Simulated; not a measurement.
SiH5OCl at 11 levels of theory: results, times and hardware

SiH5OCl has 8 atoms, and is taken here as neutral and with spin multiplicity 1. A run at the CCSD(T)/def2-TZVPP level (185 basis functions) took 39 s, on 2 threads of an Arm Neoverse V2. Every run below took under a minute.

Neighbour distances: Si–O 1.64 Å, Cl–H 1.28 Å, Si–H 1.48 to 1.50 Å, O–H 0.96 Å. No bond of normal length joins SiH4O and HCl, which come within 1.99 Å. Single points, run with an electronic-structure code. Hardware for each run: 2 threads of an Arm Neoverse V2.

Method     Basis                       Energy (hartree)  Correlation energy (hartree)  HOMO–LUMO gap (eV)  Wall time  Notes
BLYP-D4    def2-TZVPP (185 functions)  −827.99958        –                             –                   1.5 s
PBE-D4     def2-TZVPP (185 functions)  −827.58958        –                             –                   1.5 s
B97M-V     def2-TZVPP (185 functions)  −827.79903        –                             –                   7.5 s
r²SCAN-D4  def2-TZVPP (185 functions)  −827.91983        –                             –                   3.3 s
B3LYP-D4   def2-TZVPP (185 functions)  −828.06956        –                             –                   2.4 s
PBE0-D4    def2-TZVPP (185 functions)  −827.65973        –                             8.75                2.3 s
ωB97M-V    def2-TZVPP (185 functions)  −827.93464        –                             –                   7.5 s
B2PLYP     def2-TZVPP (185 functions)  −827.71575        –                             –                   3.6 s      11 frozen orbitals
MP2        def2-QZVPP (347 functions)  −826.96764        −0.63330                      –                   12 s       11 frozen orbitals
RPA@PBE    def2-TZVPP (185 functions)  −827.25843        −0.99099                      –                   3.4 s      11 frozen orbitals
CCSD(T)    def2-TZVPP (185 functions)  −826.95616        −0.64826                      –                   39 s       11 frozen orbitals

At the same numerical settings on the same kind of machine, B2PLYP/def2-TZVPP took about 2.4 times as long as PBE-D4/def2-TZVPP, RPA@PBE/def2-TZVPP about 2.2 times and CCSD(T)/def2-TZVPP about 26 times. No ratio to PBE-D4/def2-TZVPP is drawn for MP2/def2-QZVPP, since the runs differ in settings.

The CCSD(T)/def2-TZVPP run was launched with:
    dft run in.yaml --threads 2 --pin off --events-out ev --progress --plain --max-ram 4352MiB

Times are wall-clock times, each measured once on a host shared with other jobs, which makes it rough. The program was a development build of December 2026, and later builds may differ in speed. Unless noted, its times include a search for a lower state from other starts. Results belong to these settings; their convergence is not shown here.
